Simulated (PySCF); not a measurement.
# C7H8O at 2 levels of theory: results, times and hardware

C7H8O (SMILES C#CC1=C(C)COC1) has 16 atoms, and is taken here as neutral and with spin multiplicity 1. A TDDFT calculation at the PBE0/def2-SVPD level (227 basis functions) finished in 46 s in PySCF, on 1 thread of an Arm Neoverse V1. Every run below took under a minute.

Neighbour distances: C–O 1.42 Å, C–C 1.20 to 1.51 Å, C–H 1.05 to 1.10 Å. TDDFT calculations with polarisability, run with PySCF 2.14.0 (with in-house routines). Settings: def2-SVPD (227 functions); density fitting. Hardware for each run: 1 thread of an Arm Neoverse V1.

| Method | Lowest singlet excitation (eV) | HOMO–LUMO gap (eV) | Wall time | Notes |
| --- | --- | --- | --- | --- |
| HCTH407 | 4.28 | 3.90 | 23 s | 1 singlet; continuum solvent, acetone |
| PBE0 | 5.18 | 5.88 | 46 s | 6 singlets and 2 triplets; also fields on a grid |

No cost ratio is given, since the runs differ in settings.

Each time is the wall time of a single run on a shared host, where other jobs can slow it. Results belong to these settings; their convergence is not shown here.
